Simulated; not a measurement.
# Timings for Na2O: PBE, RPA@PBE and more

Na2O has 3 atoms, and is taken here as neutral and with spin multiplicity 3, which need not be its ground state. A run at the RPA@PBE/def2-TZVP level (95 basis functions) needed 2.1 s, on 4 threads of an Arm Neoverse V2, building on an earlier run. Every run below took under ten seconds.

Neighbour distances: Na–O 2.16 Å. Single points, run with an electronic-structure code. Settings: unrestricted; no search from other starts. Each one ran with 4 threads of an Arm Neoverse V2.

| Method | Basis | Energy (hartree) | Correlation energy (hartree) | Wall time | Notes |
| --- | --- | --- | --- | --- | --- |
| PBE-D4 | def2-TZVP (95 functions) | −399.47998 | – | 1.8 s | started from an earlier run |
| revPBE-D4 | def2-TZVP (95 functions) | −399.68758 | – | 1.8 s | started from an earlier run |
| r²SCAN-D4 | def2-TZVP (95 functions) | −399.69259 | – | 4.4 s | started from an earlier run |
| HF | STO-3G (23 functions) | −393.27415 | – | 0.10 s |  |
| CAM-B3LYP-D4 | def2-TZVP (95 functions) | −399.74659 | – | 2.3 s | started from an earlier run |
| HSE06-D4 | def2-TZVP (95 functions) | −399.49293 | – | 2.1 s | started from an earlier run |
| ωB97M-V | def2-TZVP (95 functions) | −399.72920 | – | 9.0 s | started from an earlier run |
| MP2 | def2-TZVP (95 functions) | −399.11601 | −0.53136 | 0.50 s | 3 frozen orbitals; started from an earlier run |
| RPA@PBE | def2-TZVP (95 functions) | −399.41010 | −0.85025 | 2.1 s | 3 frozen orbitals; started from an earlier run |

No ratio to PBE-D4/def2-TZVP is drawn for the higher levels, because of a start from an earlier run.

The RPA@PBE/def2-TZVP run was launched with `dft run in.yaml --threads 4 --pin off --events-out ev --progress --plain --max-ram 3916MiB`.

Each time is the wall time of a single run on a host shared with other jobs, which makes it rough. The times of the program are those of a development build of December 2026. Results belong to these settings; their convergence is not shown here.
